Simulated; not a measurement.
What PBE0 and CCSD(T) cost for InSnSiH2F

InSnSiH2F (SMILES F[SiH]1[In+][SnH-]1) has 6 atoms, and is taken here as neutral and with spin multiplicity 1. A run at the CCSD(T)/def2-SVP level (94 basis functions) needed 17 s, on 1 thread of an Intel Xeon Platinum 8259CL (Cascade Lake).

Neighbour distances include: In–Sn 3.26 Å, Sn–Si 2.48 Å, In–Si 3.03 Å, Si–F 1.69 Å. Single points, computed with an electronic-structure code. Settings: core potential. Each run used 1 thread of an Intel Xeon Platinum 8259CL (Cascade Lake).

Method   Basis                       Energy (hartree)  Correlation energy (hartree)  HOMO–LUMO gap (eV)  Dipole (D)  Wall time  Notes
PBE0     def2-TZVPD (213 functions)  −794.87756        –                             3.19                1.63        19 s       also forces
MP2      def2-TZVPP (201 functions)  −793.16212        −0.97293                      –                   –           14 s       14 frozen orbitals
CCSD(T)  def2-SVP (94 functions)     −792.46111        −0.51710                      –                   –           17 s       14 frozen orbitals

No ratio to PBE0/def2-TZVPD is drawn for MP2/def2-TZVPP or CCSD(T)/def2-SVP, since the runs differ in settings.

The CCSD(T)/def2-SVP run was launched with:
    dft run input.yaml --threads 1 --pin off --max-ram 2610MiB --events-out events.jsonl --progress --plain --runs-dir runs

Times are wall-clock times, each measured once on a host shared with other jobs, which makes it rough. The times of the program are those of a development build of December 2026. Unless noted, its times include a search for a lower state from other starts. Results belong to these settings; their convergence is not shown here.
